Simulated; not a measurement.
# The cost of calculations on C2H3FMg

C2H3FMg has 7 atoms, and is taken here as neutral and with spin multiplicity 1. A run at the CCSD(T)/def2-TZVP level (143 basis functions) took 1.9 min, on 1 thread of an AMD EPYC (Zen 3). Every run below took under five minutes.

Neighbour distances include: Mg–F 1.78 Å, Mg–C 2.64 to 2.68 Å, C–C 1.21 Å, Mg–H 1.69 Å. Single points, computed with an electronic-structure code. Each run used 1 thread of an AMD EPYC (Zen 3).

| Method | Basis | Energy (hartree) | Correlation energy (hartree) | HOMO–LUMO gap (eV) | Dipole (D) | Wall time | Notes |
| --- | --- | --- | --- | --- | --- | --- | --- |
| PBE0 | def2-TZVPD (176 functions) | −377.68276 | – | 6.88 | 3.29 | 16 s | also forces |
| CCSD(T) | def2-TZVP (143 functions) | −377.40115 | −0.81639 | – | – | 1.9 min | 4 frozen orbitals |

No cost ratio is given, since the runs differ in settings.

Another geometry was used too. Neighbour distances include: Mg–F 1.72 Å, Mg–C 2.50 to 2.55 Å, C–C 1.20 Å, Mg–H 1.54 Å. Single point, run with an electronic-structure code. Settings: def2-SVP (75 functions); no search from other starts. r²SCAN-D4 took 4.8 s on 1 thread of an AMD EPYC (Zen 3). Result: energy −377.56605 hartree.

The CCSD(T)/def2-TZVP run was launched with `dft run input.yaml --threads 1 --pin off --max-ram 2610MiB --events-out events.jsonl --progress --plain --runs-dir runs`.

Times are wall-clock times, each measured once on a host shared with other jobs, which makes it rough. The program was a development build of December 2026, and later builds may differ in speed. Unless noted, its times include a search for a lower state from other starts. The results hold for the settings shown, and need not be converged.
